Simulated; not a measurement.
# How long does B3LYP take for C4H12Br2Ga2?

C4H12Br2Ga2 has 20 atoms, and is taken here with a charge of +1 and with spin multiplicity 2. A run at the B3LYP-D4/def2-TZVP level (388 basis functions) needed 45 s, on 4 threads of an Arm Neoverse V2, building on an earlier run.

Neighbour distances: Ga–Br 2.55 Å, Ga–C 1.95 Å, C–H 1.10 Å. Single points, computed with an electronic-structure code. Settings: def2-TZVP (388 functions); unrestricted; no search from other starts. Each one ran with 4 threads of an Arm Neoverse V2.
- PBE-D4 (started from an earlier run): 19 s; energy −9156.01614 hartree
- B3LYP-D4 (started from an earlier run): 45 s; energy −9157.77390 hartree
- PBE0-D4: 53 s; energy −9156.28965 hartree

No ratio to PBE-D4 is drawn for B3LYP-D4 or PBE0-D4, because of different settings or a start from an earlier run.

The B3LYP-D4 run was launched with `dft run in.yaml --threads 4 --pin off --events-out ev --progress --plain --max-ram 6963MiB`.

Each time is the wall time of a single run on a host shared with other jobs, which makes it rough. The times of the program are those of a development build of December 2026. Results belong to these settings; their convergence is not shown here.
